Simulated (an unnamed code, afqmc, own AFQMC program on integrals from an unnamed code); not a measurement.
# What PBE and CCSDT(Q) cost for Ge2H

Ge2H has 3 atoms, and is taken here with a charge of +1 and with spin multiplicity 1. A run at the CCSDT(Q)/cc-pVTZ level (100 basis functions) needed 12 s in the unnamed code, on one NVIDIA H100 GPU and 2 threads of an AMD EPYC 7R13 (Zen 3).

Neighbour distances: Ge–Ge 2.36 Å, Ge–H 1.79 Å. Single points, run with the unnamed code.

| Method | Basis | Energy (hartree) | Correlation energy (hartree) | Wall time | Hardware | Notes |
| --- | --- | --- | --- | --- | --- | --- |
| PBE | cc-pVTZ (100 functions) | −4153.71749 | – | 22 s | 1 thread, AMD EPYC 7R13 (Zen 3) | unrestricted |
| r²SCAN | cc-pVTZ (100 functions) | −4154.31978 | – | 48 s | 1 thread, AMD EPYC 7R13 (Zen 3) | unrestricted; also forces |
| HF | cc-pVTZ (100 functions) | −4151.09034 | – | 14 s | 1 thread, AMD EPYC 7R13 (Zen 3) | unrestricted |
| B3LYP | cc-pVTZ (100 functions) | −4154.43873 | – | 24 s | 1 thread, AMD EPYC 7R13 (Zen 3) | unrestricted |
| CAM-B3LYP | cc-pVTZ (100 functions) | −4154.57743 | – | 23 s | 1 thread, AMD EPYC 7R13 (Zen 3) | unrestricted |
| ωB97M-V | cc-pVTZ (100 functions) | −4154.11099 | – | 61 s | 1 thread, AMD EPYC 7R13 (Zen 3) | unrestricted; also forces |
| B2PLYP | cc-pVTZ (100 functions) | −4153.51741 | – | 31 s | 1 thread, AMD EPYC 7R13 (Zen 3) | 28 frozen orbitals; unrestricted |
| RPA@PBE | cc-pVTZ (100 functions) | −4151.35621 | −0.31240 | 31 s | 1 thread, AMD EPYC 7R13 (Zen 3) | 28 frozen orbitals; unrestricted |
| CCSD(T) | cc-pVTZ (100 functions) | −4151.25819 | −0.19423 | 12 s | 1 thread, AMD EPYC 7R13 (Zen 3) | 28 frozen orbitals; also forces |
| CCSD(T) | def2-QZVPP (208 functions) | −4151.27144 | −0.20235 | 16 s | 1 × NVIDIA H100 + 1 thread, AMD EPYC 7R13 (Zen 3) | 28 frozen orbitals |
| CCSDT(Q) | cc-pVTZ (100 functions) | −4151.26159 | −0.19763 | 12 s | 1 × NVIDIA H100 + 2 threads, AMD EPYC 7R13 (Zen 3) | 28 frozen orbitals |
| CCSDTQ | cc-pVDZ (59 functions) | −4151.09081 | −0.16985 | 9.0 s | 1 × NVIDIA H100 + 2 threads, AMD EPYC 7R13 (Zen 3) | 28 frozen orbitals |

No ratio to PBE/cc-pVTZ is drawn for the higher levels, because of different hardware or settings or searches for a lower state. ⟨S²⟩ of the unrestricted determinant reaches 1.07, against 0.00 for a pure spin state. CCSDT(Q)/cc-pVTZ lies 3.40 millihartree below CCSD(T)/cc-pVTZ.

The geometry is the same as above. Single point, run with afqmc (an in-house AFQMC program). Settings: cc-pVDZ (59 functions); 8 correlated electrons; integrals made beforehand. AFQMC/CISD (phaseless, with the CISD trial state; statistical error 0.33 millihartree) result: energy −4151.09008 hartree.

The CCSDT(Q)/cc-pVTZ run was launched with `dft run in.yaml --threads 2 --pin off --events-out ev --progress --plain --max-ram 24576MiB --backend cuda --devices 0, --max-vram 18GiB`.

Times are wall-clock times, each measured once on a host shared with other jobs, which makes it rough. Other jobs may have used the GPU too. The times of the unnamed code are those of a development build of December 2026. Unless noted, its times include a search for a lower state from other starts. The results hold for the settings shown, and need not be converged.
